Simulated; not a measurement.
# Timings for B64N63Se: PBE, HSE06 and more

The system is a supercell of composition B64N63Se with a charge of +1 per cell. A run at the HSE06 level (128 atoms, 1×1×1 shifted k mesh) finished in 21 s, on one NVIDIA H100 GPU and 4 threads of an AMD EPYC 7R13 (Zen 3), building on an earlier run. Every run below took under a minute.

Cell: 128 atoms, edges of 9.953, 9.953 and 12.991 Å, angles of 90°, 90° and 120°, 8.71 Å³ per atom. Single points with forces, run with an electronic-structure code. Settings: no spin polarisation. Each one ran with one NVIDIA H100 GPU and 4 threads of an AMD EPYC 7R13 (Zen 3).
- PBE (plane waves to 420 eV with PAW (an earlier set); 2×2×2 shifted mesh; started from an earlier run; also populations and analysis of states): 11 s; gap 2.90 eV, largest force 0.094 eV/Å
- r²SCAN (plane waves to 500 eV with PAW (an earlier set); 1×1×1 shifted mesh): 4.8 s; gap 3.46 eV, largest force 0.331 eV/Å
- HSE06 (plane waves to 420 eV with PAW (an earlier set); 1×1×1 shifted mesh; started from an earlier run; also populations and analysis of states): 21 s; gap 4.21 eV, largest force 0.439 eV/Å

No ratio to PBE is drawn for r²SCAN or HSE06, since the runs differ in settings.

Times are wall-clock times, each measured once on a host shared with other jobs, which makes it rough. Other jobs may have used the GPU too. The program was a development build of December 2026, and later builds may differ in speed. Gaps lie between the cell's highest filled and lowest empty level on the k mesh. The 1×1×1 mesh is coarse, and a denser one would cost more. Results belong to these settings; their convergence is not shown here.
